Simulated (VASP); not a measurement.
Timings for Si: PBE and HSE06

The system is a periodic cell of composition Si. A run at the HSE06 level (7 atoms, 1×1×1 shifted k mesh) took 3.9 min in VASP, with 1 MPI rank on an Intel Xeon Platinum 8259CL (Cascade Lake).

Cell: 7 atoms, edges of 5.430 Å, angles of 90°, 22.87 Å³ per atom. Single points with forces and stress, computed with VASP 6.6.1. Settings: a 1×1×1 shifted k mesh; no spin polarisation. Each one ran with 1 MPI rank on an Intel Xeon Platinum 8259CL (Cascade Lake).

Method  Basis             Gap (eV)  Pressure (GPa)  Largest force (eV/Å)  Wall time  Notes
PBE     PAW (Si), 500 eV  1.84      −2.5            0.381                 29 s
HSE06   PAW (Si), 400 eV  2.20      −4.4            0.404                 3.9 min    also fields on a grid

No ratio is drawn from the two times, since the runs differ in settings. The time of HSE06 includes a first step with PBE, which took 16 s.

Each step of the HSE06 run was launched with:
    mpirun -np 1 vasp_std > vasp.out

Each time is the wall time of a single run on a shared host, where other jobs can slow it. Gaps are read on the k mesh, which can miss the band edges. The 1×1×1 mesh is coarse, and a denser one would cost more. Results belong to these settings; their convergence is not shown here.
